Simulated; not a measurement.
# How long does HSE06 take for C2H4GeS?

C2H4GeS has 8 atoms, and is taken here with a charge of +1 and with spin multiplicity 2. A run at the HSE06-D3(BJ)-ATM/def2-TZVPD level (210 basis functions) finished in 15 s, on 2 threads of an Arm Neoverse V2. Every run below took under five minutes.

Neighbour distances include: Ge–C 1.94 to 2.00 Å, C–S 1.60 Å, C–C 1.46 Å, Ge–H 1.53 Å. Single points, run with an electronic-structure code. Settings: unrestricted. Each one ran with 2 threads of an Arm Neoverse V2.
- HSE06-D3(BJ)-ATM (def2-TZVPD, 210 functions): 15 s; energy −2552.97292 hartree
- ωB97 (def2-TZVPP, 208 functions; density fitting; also forces): 90 s; energy −2553.59758 hartree

No cost ratio is given, since the runs differ in settings.

The HSE06-D3(BJ)-ATM/def2-TZVPD run was launched with `dft run in.yaml --threads 2 --pin off --events-out ev --progress --plain --max-ram 4352MiB`.

Each time is the wall time of a single run on a host shared with other jobs, which makes it rough. The program was a development build of December 2026, and later builds may differ in speed. Unless noted, its times include a search for a lower state from other starts. Results belong to these settings; their convergence is not shown here.
